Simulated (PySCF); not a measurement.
# What mPW1PW91 and PBE0 cost for C8H20P

C8H20P (SMILES CCCC[PH+](C)CCC) has 29 atoms, and is taken here with a charge of +1 and with spin multiplicity 1. An NMR calculation at the PBE0/pcSseg-1 level (260 basis functions) took 66 s in PySCF, on 1 thread of an AMD EPYC 7R43 (Zen 3). Every run below took under five minutes.

Neighbour distances: C–P 1.80 to 1.81 Å, C–C 1.52 to 1.53 Å, P–H 1.41 Å, C–H 1.10 to 1.11 Å. NMR calculations, computed with PySCF 2.14.0 (with in-house routines). Settings: pcSseg-1 (260 functions); density fitting. Each run used 1 thread of an AMD EPYC 7R43 (Zen 3).

| Method | Mean C shielding (ppm) | Mean H shielding (ppm) | HOMO–LUMO gap (eV) | Wall time | Notes |
| --- | --- | --- | --- | --- | --- |
| PBE0 | 167.0 | 29.48 | 9.72 | 66 s | continuum solvent, tetrahydrofuran |
| mPW1PW91 | 165.9 | 29.53 | 9.20 | 61 s |  |

No ratio is drawn from the two times, since the runs differ in settings.

Times are wall-clock times, each measured once on a shared host, where other jobs can slow it. Results belong to these settings; their convergence is not shown here.
